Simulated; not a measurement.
# AlNHOI at 3 levels of theory: results, times and hardware

AlNHOI (SMILES O=[N][AlH][I]) has 5 atoms, and is taken here as neutral and with spin multiplicity 1. A run at the PBE0/def2-TZVPD level (188 basis functions) took 46 s, on 1 thread of an AMD EPYC (Zen 3). Every run below took under a minute.

Neighbour distances: Al–I 2.50 Å, Al–N 1.79 Å, N–O 1.22 Å, Al–H 1.51 Å. Single points, run with an electronic-structure code. Hardware for each run: 1 thread of an AMD EPYC (Zen 3).

| Method | Basis | Energy (hartree) | Wall time | Notes |
| --- | --- | --- | --- | --- |
| r²SCAN-D4 | def2-SVP (77 functions) | −670.51045 | 6.3 s | no search from other starts; core potential |
| HF | STO-3G (47 functions) | −7217.85577 | 4.2 s |  |

No cost ratio is given, since the runs differ in settings. A busy host probably lengthened the run of HF/STO-3G.

Another geometry was used too. Neighbour distances: Al–I 2.47 Å, Al–N 1.81 Å, N–O 1.20 Å, Al–H 1.56 Å. Single point, computed with an electronic-structure code. Settings: def2-TZVPD (188 functions); core potential. PBE0 took 46 s on 1 thread of an AMD EPYC (Zen 3). Result: energy −670.48632 hartree.

The PBE0/def2-TZVPD run was launched with `dft run input.yaml --threads 1 --pin off --max-ram 2610MiB --events-out events.jsonl --progress --plain --runs-dir runs`.

Times are wall-clock times, each measured once on a host shared with other jobs, which makes it rough. The times of the program are those of a development build of December 2026. Unless noted, its times include a search for a lower state from other starts. Results belong to these settings; their convergence is not shown here.
